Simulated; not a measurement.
# RuNHO3: results and run times by method

RuNHO3 has 6 atoms, and is taken here as neutral and with spin multiplicity 3, which need not be its ground state. A run at the PBE0-D4/def2-TZVP level (170 basis functions) took 11 s, on 4 threads of an Arm Neoverse V1.

Neighbour distances: Ru–O 1.67 Å, Ru–N 1.71 Å, N–H 1.03 Å. Single points, run with an electronic-structure code. Settings: def2-TZVP (170 functions); unrestricted; no search from other starts; core potential. Each run used 4 threads of an Arm Neoverse V1.

| Method | Energy (hartree) | Wall time | Notes |
| --- | --- | --- | --- |
| PBE-D4 | −375.70975 | 6.5 s | started from an earlier run |
| r²SCAN-D4 | −375.85467 | 13 s | started from an earlier run |
| PBE0-D4 | −375.58287 | 11 s |  |

No ratio to PBE-D4 is drawn for r²SCAN-D4 or PBE0-D4, because of different settings or a start from an earlier run.

The PBE0-D4 run was launched with `dft run in.yaml --threads 4 --pin off --events-out ev --progress --plain --max-ram 3916MiB`.

Times are wall-clock times, each measured once on a host shared with other jobs, which makes it rough. The program was a development build of December 2026, and later builds may differ in speed. The results hold for the settings shown, and need not be converged.
